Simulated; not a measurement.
# C6H9BO at 2 levels of theory: results, times and hardware

C6H9BO (SMILES CCBc1ccco1) has 17 atoms, and is taken here as neutral and with spin multiplicity 1. A run at the r²SCAN-D4/def2-SVP level (157 basis functions) finished in 2.1 s, on 4 threads of an Arm Neoverse V1. Every run below took under ten seconds.

Neighbour distances include: C–O 1.33 to 1.37 Å, C–C 1.37 to 1.53 Å, B–C 1.53 to 1.58 Å, C–H 1.07 to 1.09 Å. Single points, run with an electronic-structure code. Hardware for each run: 4 threads of an Arm Neoverse V1.
- r²SCAN-D4 (def2-SVP, 157 functions; no search from other starts): 2.1 s; energy −333.66574 hartree
- HF (STO-3G, 49 functions): 0.20 s; energy −327.88267 hartree

No cost ratio is given, since the runs differ in settings.

The r²SCAN-D4/def2-SVP run was launched with `dft run input.yaml --threads 4 --pin off --max-ram 7830MiB --events-out events.jsonl --progress --plain --runs-dir runs`.

Times are wall-clock times, each measured once on a shared host, where other jobs can slow it. The program was a development build of December 2026, and later builds may differ in speed. Unless noted, its times include a search for a lower state from other starts. Results belong to these settings; their convergence is not shown here.
